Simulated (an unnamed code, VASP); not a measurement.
# What r²SCAN cost for BiSeBr

The system is a crystal of composition BiSeBr. A relaxation of cell and atoms at the r²SCAN level (6 atoms, 6×6×2 k mesh) took 3.4 min in the unnamed code, on 1 thread of an Arm Neoverse V2.

Starting cell: 6 atoms, space group P4/nmm, edges of 4.335, 4.335 and 9.415 Å, angles of 90°, 29.49 Å³ per atom. Relaxation of cell and atoms, run with the unnamed code. Settings: plane waves to 500 eV with PAW; a 6×6×2 k mesh; no spin polarisation. r²SCAN took 3.4 min on 1 thread of an Arm Neoverse V2. Result: relaxed volume 29.66 Å³/atom, gap 0.50 eV.

Another cell: 6 atoms, space group P4/nmm, edges of 4.442, 4.442 and 7.861 Å, angles of 90°, 25.85 Å³ per atom. Single point with forces and stress, computed with VASP 6.6.1. Settings: plane waves to 500 eV with PAW (Bi_d, Br, Se); a 4×4×4 k mesh; no spin polarisation; PBEsol. Result: no gap, pressure 0.0 GPa, largest force 0.012 eV/Å.

The r²SCAN run was launched with `dft run input.yaml --threads 1 --pin off --max-ram 2560MiB --backend cpu --events-out ev --progress --plain --runs-dir out`.

Each time is the wall time of a single run on a host shared with other jobs, which makes it rough. The times of the unnamed code are those of a development build of December 2026. Gaps are read on the k mesh, which can miss the band edges. The results hold for the settings shown, and need not be converged.
